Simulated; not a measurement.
# Si64C64F at 2 levels of theory: results, times and hardware

The system is a supercell of composition Si64C64F with a charge of −1 per cell. A run at the HSE06 level (129 atoms, 1×1×1 shifted k mesh) needed 18 s, on one NVIDIA H100 GPU and 4 threads of an AMD EPYC 7R13 (Zen 3).

Cell: 129 atoms, edges of 12.388 Å, angles of 60°, 10.42 Å³ per atom. Single points with forces, computed with an electronic-structure code. Settings: a 1×1×1 shifted k mesh; no spin polarisation. Each one ran with one NVIDIA H100 GPU and 4 threads of an AMD EPYC 7R13 (Zen 3).

| Method | Basis | Gap (eV) | Largest force (eV/Å) | Wall time |
| --- | --- | --- | --- | --- |
| r²SCAN | PAW (an earlier set), 500 eV | 2.00 | 0.255 | 4.1 s |
| HSE06 | PAW (an earlier set), 420 eV | 2.56 | 0.278 | 18 s |

No cost ratio is given, since the runs differ in settings.

Each time is the wall time of a single run on a shared host, where other jobs can slow it. Other jobs may have used the GPU too. The program was a development build of December 2026, and later builds may differ in speed. Gaps lie between the cell's highest filled and lowest empty level on the k mesh. The results hold for the settings shown, and need not be converged.
